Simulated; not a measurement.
CH7Cl2FSi2 at 12 levels of theory: results, times and hardware

CH7Cl2FSi2 has 13 atoms, and is taken here as neutral and with spin multiplicity 1. A run at the CCSD(T)/def2-TZVPP level (328 basis functions) needed 9.5 s, on one NVIDIA H100 GPU and 4 threads of an AMD EPYC 7R13 (Zen 3).

Neighbour distances include: Si–Cl 2.03 to 2.04 Å, Si–F 1.59 Å, Si–C 1.84 Å, Si–H 1.48 to 1.49 Å. No bond of normal length joins CH3Cl2FSi and SiH4, which come within 2.98 Å. The geometry need not be a minimum. Single points, computed with an electronic-structure code.

Method     Basis                       Energy (hartree)  Correlation energy (hartree)  HOMO–LUMO gap (eV)  Wall time  Hardware                                            Notes
LDA        def2-TZVPP (328 functions)  −1635.47631       –                             –                   5.5 s      1 × NVIDIA H100 + 4 threads, AMD EPYC 7R13 (Zen 3)
PBE-D4     def2-TZVPP (328 functions)  −1640.99860       –                             –                   2.9 s      1 × NVIDIA H100 + 4 threads, AMD EPYC 7R13 (Zen 3)
B97M-V     def2-TZVPP (328 functions)  −1641.41428       –                             –                   6.0 s      1 × NVIDIA H100 + 4 threads, AMD EPYC 7R13 (Zen 3)
r²SCAN-D4  def2-TZVPP (328 functions)  −1641.65456       –                             –                   4.4 s      1 × NVIDIA H100 + 4 threads, AMD EPYC 7R13 (Zen 3)
HF         STO-3G (53 functions)       −1620.02129       –                             –                   0.30 s     4 threads, AMD EPYC 7R13 (Zen 3)
B3LYP-D4   def2-TZVPP (328 functions)  −1641.92826       –                             –                   3.6 s      1 × NVIDIA H100 + 4 threads, AMD EPYC 7R13 (Zen 3)
PBE0-D4    def2-TZVPP (328 functions)  −1641.14341       –                             9.93                3.9 s      1 × NVIDIA H100 + 4 threads, AMD EPYC 7R13 (Zen 3)
ωB97M-V    def2-TZVPP (328 functions)  −1641.68694       –                             –                   6.0 s      1 × NVIDIA H100 + 4 threads, AMD EPYC 7R13 (Zen 3)
PBE-QIDH   def2-TZVPP (328 functions)  −1640.78730       –                             –                   6.5 s      1 × NVIDIA H100 + 4 threads, AMD EPYC 7R13 (Zen 3)  22 frozen orbitals
MP2        def2-QZVPP (604 functions)  −1639.75259       −1.15865                      –                   5.5 s      1 × NVIDIA H100 + 4 threads, AMD EPYC 7R13 (Zen 3)  22 frozen orbitals
RPA@PBE    def2-TZVPP (328 functions)  −1640.25607       −1.79222                      –                   5.0 s      1 × NVIDIA H100 + 4 threads, AMD EPYC 7R13 (Zen 3)  22 frozen orbitals
CCSD(T)    def2-TZVPP (328 functions)  −1639.72421       −1.18099                      –                   9.5 s      1 × NVIDIA H100 + 4 threads, AMD EPYC 7R13 (Zen 3)  22 frozen orbitals

No ratio to PBE-D4/def2-TZVPP is drawn for the higher levels, because of different settings or a GPU on a shared host.

The CCSD(T)/def2-TZVPP run was launched with:
    dft run in.yaml --threads 4 --pin off --events-out ev --progress --plain --max-ram 66560MiB --backend cuda --devices 0, --max-vram 37GiB

Times are wall-clock times, each measured once on a shared host, where other jobs can slow it. Other jobs may have used the GPU too. The program was a development build of December 2026, and later builds may differ in speed. Unless noted, its times include a search for a lower state from other starts. The results hold for the settings shown, and need not be converged.
